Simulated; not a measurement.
# C2H6AlN: results and run times by method

C2H6AlN (SMILES [NH2][Al]1[CH2][CH2]1) has 10 atoms, and is taken here as neutral and with spin multiplicity 1. A run at the CCSD(T)/def2-TZVPP level (219 basis functions) took 45 s, on 2 threads of an Intel Xeon Platinum 8488C (Sapphire Rapids).

Neighbour distances include: Al–N 1.76 Å, Al–C 1.90 Å, C–C 1.61 Å, N–H 1.01 Å. Single points, computed with an electronic-structure code. Hardware for each run: 2 threads of an Intel Xeon Platinum 8488C (Sapphire Rapids).

| Method | Basis | Energy (hartree) | Correlation energy (hartree) | HOMO–LUMO gap (eV) | Dipole (D) | Wall time | Notes |
| --- | --- | --- | --- | --- | --- | --- | --- |
| LDA | def2-TZVPP (219 functions) | −374.78746 | – | 3.29 | – | 1.0 s |  |
| revPBE-D4 | def2-TZVPP (219 functions) | −376.96697 | – | 3.39 | – | 1.6 s |  |
| B97M-V | def2-TZVPP (219 functions) | −376.97789 | – | 3.69 | – | 6.5 s |  |
| r²SCAN-D4 | def2-TZVPP (219 functions) | −376.93666 | – | 3.93 | 2.19 | 3.6 s | also forces |
| HF | cc-pVTZ-DK (208 functions) | −376.11561 | – | – | 2.45 | 2.4 s | also forces |
| HSE06-D4 | def2-TZVPP (219 functions) | −376.75581 | – | 4.50 | – | 2.4 s |  |
| PBE0-D4 | def2-TZVPP (219 functions) | −376.77002 | – | 5.27 | – | 2.3 s |  |
| r²SCAN0-D4 | def2-TZVPP (219 functions) | −376.91706 | – | 5.63 | – | 3.5 s |  |
| B2PLYP | def2-TZVPP (219 functions) | −376.80699 | – | – | – | 4.4 s | 8 frozen orbitals |
| MP2 | def2-QZVPP (421 functions) | −376.31789 | −0.67774 | – | – | 17 s | 8 frozen orbitals |
| RPA@PBE | def2-TZVPP (219 functions) | −376.64105 | −1.05425 | – | – | 5.0 s | 8 frozen orbitals |
| CCSD(T) | def2-TZVPP (219 functions) | −376.32236 | −0.69576 | – | – | 45 s | 8 frozen orbitals |

On like hardware and at like settings, B2PLYP/def2-TZVPP took about 4.4 times as long as LDA/def2-TZVPP, RPA@PBE/def2-TZVPP about 5.0 times and CCSD(T)/def2-TZVPP about 45 times. No ratio to LDA/def2-TZVPP is drawn for r²SCAN-D4/def2-TZVPP or MP2/def2-QZVPP, since the runs differ in settings.

The CCSD(T)/def2-TZVPP run was launched with `dft run in.yaml --threads 2 --pin off --events-out ev --progress --plain --max-ram 4352MiB`.

Each time is the wall time of a single run on a shared host, where other jobs can slow it. The program was a development build of December 2026, and later builds may differ in speed. Unless noted, its times include a search for a lower state from other starts. Results belong to these settings; their convergence is not shown here.
